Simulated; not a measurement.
# GeSiHCl at 3 levels of theory: results, times and hardware

GeSiHCl (SMILES Cl[SiH]=[Ge]) has 4 atoms, and is taken here as neutral and with spin multiplicity 3, which need not be its ground state. A run at the CCSD(T)/def2-TZVPP level (146 basis functions) needed 2.0 min, on 1 thread of an Intel Xeon Platinum 8259CL (Cascade Lake).

Neighbour distances: Ge–Si 2.26 Å, Si–Cl 2.08 Å, Si–H 1.48 Å. Single points, run with an electronic-structure code. Settings: unrestricted. Each one ran with 1 thread of an Intel Xeon Platinum 8259CL (Cascade Lake).

| Method | Basis | Energy (hartree) | Wall time | Notes |
| --- | --- | --- | --- | --- |
| r²SCAN-D4 | def2-SVP (73 functions) | −2826.71453 | 3.6 s | no search from other starts |
| HF | STO-3G (37 functions) | −2792.45912 | 1.1 s |  |

No ratio is drawn from the two times, since the runs differ in settings.

Another geometry was used too. Neighbour distances: Ge–Si 2.36 Å, Si–Cl 2.09 Å, Si–H 1.52 Å. Single point, run with an electronic-structure code. Settings: def2-TZVPP (146 functions); unrestricted. CCSD(T) (19 frozen orbitals) took 2.0 min on 1 thread of an Intel Xeon Platinum 8259CL (Cascade Lake). Result: energy −2824.95275 hartree, correlation energy −0.55360 hartree.

The CCSD(T)/def2-TZVPP run was launched with `dft run input.yaml --threads 1 --pin off --max-ram 2610MiB --events-out events.jsonl --progress --plain --runs-dir runs`.

Times are wall-clock times, each measured once on a host shared with other jobs, which makes it rough. The program was a development build of December 2026, and later builds may differ in speed. Unless noted, its times include a search for a lower state from other starts. The results hold for the settings shown, and need not be converged.
